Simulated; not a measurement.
CH6O2Sn at 8 levels of theory: results, times and hardware

CH6O2Sn (SMILES C[O][SnH2][OH]) has 10 atoms, and is taken here as neutral and with spin multiplicity 1. A run at the CCSD(T)/def2-TZVPP level (227 basis functions) finished in 6.0 s, on one NVIDIA H100 GPU and 2 threads of an AMD EPYC 7R13 (Zen 3).

Neighbour distances include: Sn–O 1.95 to 1.96 Å, C–O 1.40 Å, Sn–H 1.71 Å, O–H 0.96 Å. Single points, computed with an electronic-structure code. Settings: core potential.

Method     Basis                       Energy (hartree)  Correlation energy (hartree)  HOMO–LUMO gap (eV)  Dipole (D)  Wall time  Hardware                                            Notes
PBE-D4     def2-TZVPP (227 functions)  −406.33023        –                             4.87                1.75        2.8 s      2 threads, AMD EPYC 7R13 (Zen 3)                    also forces
r²SCAN-D4  def2-TZVPP (227 functions)  −406.53080        –                             5.58                1.84        5.5 s      2 threads, AMD EPYC 7R13 (Zen 3)                    also forces
B3LYP-D4   def2-TZVPP (227 functions)  −406.63848        –                             6.79                1.93        5.5 s      2 threads, AMD EPYC 7R13 (Zen 3)                    also forces
PBE0-D4    def2-TZVPP (227 functions)  −406.34494        –                             7.34                –           3.1 s      2 threads, AMD EPYC 7R13 (Zen 3)
ωB97M-V    def2-TZVPP (227 functions)  −406.42375        –                             11.22               1.96        12 s       2 threads, AMD EPYC 7R13 (Zen 3)                    also forces
B2PLYP     def2-TZVPP (227 functions)  −406.20292        –                             –                   –           6.5 s      2 threads, AMD EPYC 7R13 (Zen 3)                    7 frozen orbitals
MP2        def2-QZVPP (433 functions)  −405.78992        −1.25442                      –                   –           5.5 s      1 × NVIDIA H100 + 2 threads, AMD EPYC 7R13 (Zen 3)  7 frozen orbitals
CCSD(T)    def2-TZVPP (227 functions)  −405.56535        −1.04221                      –                   –           6.0 s      1 × NVIDIA H100 + 2 threads, AMD EPYC 7R13 (Zen 3)  7 frozen orbitals

With matching settings and hardware, r²SCAN-D4/def2-TZVPP took about 2.0 times as long as PBE-D4/def2-TZVPP, and ωB97M-V/def2-TZVPP about 4.3 times. No ratio to PBE-D4/def2-TZVPP is drawn for some of the others, since the runs differ in hardware or settings.

Neighbour distances at the start include: Sn–O 1.91 to 1.97 Å, C–O 1.40 Å, Sn–H 1.68 Å, O–H 0.96 Å. Geometry optimisation, computed with an electronic-structure code. Settings: def2-TZVP (179 functions); core potential. PBE0-D4 took 26 s on one NVIDIA H100 GPU and 2 threads of an AMD EPYC 7R13 (Zen 3). Result: energy −406.34188 hartree, dipole 1.94 D.

The CCSD(T)/def2-TZVPP run was launched with:
    dft run in.yaml --threads 2 --pin off --events-out ev --progress --plain --max-ram 22528MiB --backend cuda --devices 0, --max-vram 18GiB

Times are wall-clock times, each measured once on a host shared with other jobs, which makes it rough. Other jobs may have used the GPU too. The times of the program are those of a development build of December 2026. Unless noted, its times include a search for a lower state from other starts. The results hold for the settings shown, and need not be converged.
